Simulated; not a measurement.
# SiN2H4 at 11 levels of theory: results, times and hardware

SiN2H4 has 7 atoms, and is taken here as neutral and with spin multiplicity 1. A run at the CCSD(T)/def2-TZVP level (123 basis functions) finished in 12 s, on 1 thread of an Arm Neoverse V1. Every run below took under a minute.

Neighbour distances: Si–N 1.60 to 1.71 Å, Si–H 1.48 Å, N–H 1.01 to 1.02 Å. Single points, computed with an electronic-structure code. Settings: def2-TZVP (123 functions). Each run used 1 thread of an Arm Neoverse V1.

| Method | Energy (hartree) | Correlation energy (hartree) | Wall time | Notes |
| --- | --- | --- | --- | --- |
| PBE | −401.18507 | – | 1.9 s |  |
| SVWN5 | −399.40518 | – | 1.1 s |  |
| r²SCAN | −401.37869 | – | 4.2 s |  |
| HF | −400.21908 | – | 0.82 s |  |
| B3LYP | −401.49205 | – | 2.3 s |  |
| PBE0-D4 | −401.21638 | – | 2.3 s |  |
| ωB97M-V | −401.40213 | – | 9.0 s |  |
| B2PLYP | −401.25923 | – | 3.9 s | 7 frozen orbitals |
| MP2 | −400.75063 | −0.53154 | 1.5 s | 7 frozen orbitals |
| RPA@PBE | −401.04124 | −0.86086 | 4.2 s | 7 frozen orbitals |
| CCSD(T) | −400.79506 | −0.57597 | 12 s | 7 frozen orbitals |

At the same numerical settings on the same kind of machine, ωB97M-V took about 8.0 times as long as SVWN5, B2PLYP about 3.5 times and RPA@PBE about 3.7 times. No ratio to SVWN5 is drawn for r²SCAN, MP2 or CCSD(T), since the runs differ in settings. MP2 gives 92 % of the correlation energy of CCSD(T).

The CCSD(T) run was launched with `dft run run.yaml --threads 1 --pin off --max-ram 3480MiB --events-out events.jsonl --progress --plain --runs-dir runs`.

Each time is the wall time of a single run on a shared host, where other jobs can slow it. The times of the program are those of a development build of December 2026. Unless noted, its times include a search for a lower state from other starts. The results hold for the settings shown, and need not be converged.
